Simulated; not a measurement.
# The cost of calculations on TeF2

TeF2 has 3 atoms, and is taken here with a charge of +1 and with spin multiplicity 2. A run at the full CI/STO-3G level (37 basis functions) finished in 1.6 s, on 1 thread of an Arm Neoverse V1. Every run below took under a minute.

Neighbour distances: Te–F 1.96 Å. Single points, computed with an electronic-structure code. Settings: STO-3G (37 functions); unrestricted. Each run used 1 thread of an Arm Neoverse V1.

| Method | Energy (hartree) | Correlation energy (hartree) | Wall time | Notes |
| --- | --- | --- | --- | --- |
| BLYP | −6745.54776 | – | 3.0 s |  |
| PBE | −6744.91965 | – | 3.0 s |  |
| r²SCAN | −6745.86218 | – | 9.6 s |  |
| HF | −6742.89005 | – | 1.2 s |  |
| HSE06 | −6745.28704 | – | 3.9 s |  |
| PBE0 | −6745.26785 | – | 3.3 s |  |
| ωB97M-V | −6745.82921 | – | 38 s |  |
| B2PLYP | −6745.01103 | – | 4.8 s | 20 frozen orbitals |
| MP2 | −6742.94719 | −0.05714 | 0.99 s | 20 frozen orbitals |
| RPA@PBE | −6743.06943 | −0.26282 | 3.6 s | 20 frozen orbitals |
| CCSD(T) | −6743.00252 | −0.11248 | 1.5 s | 20 frozen orbitals |
| CCSDT | −6743.00737 | −0.11732 | 2.3 s | 20 frozen orbitals |
| CCSDT(Q) | −6743.00834 | −0.11830 | 3.6 s | 20 frozen orbitals |
| full CI | −6743.00793 | – | 1.6 s | 20 frozen orbitals |

No ratio to PBE is drawn for the higher levels, because of different settings or searches for a lower state. ⟨S²⟩ of the unrestricted determinant reaches 1.03, against 0.75 for a pure spin state. CCSDT(Q) lies 5.82 millihartree below CCSD(T). The T1 diagnostic reaches 0.051, so coupled cluster is less dependable here than usual.

The full CI run was launched with `dft run run.yaml --threads 1 --pin off --max-ram 2610MiB --events-out events.jsonl --progress --plain --runs-dir runs`.

Times are wall-clock times, each measured once on a host shared with other jobs, which makes it rough. The times of the program are those of a development build of December 2026. Unless noted, its times include a search for a lower state from other starts. Results belong to these settings; their convergence is not shown here.
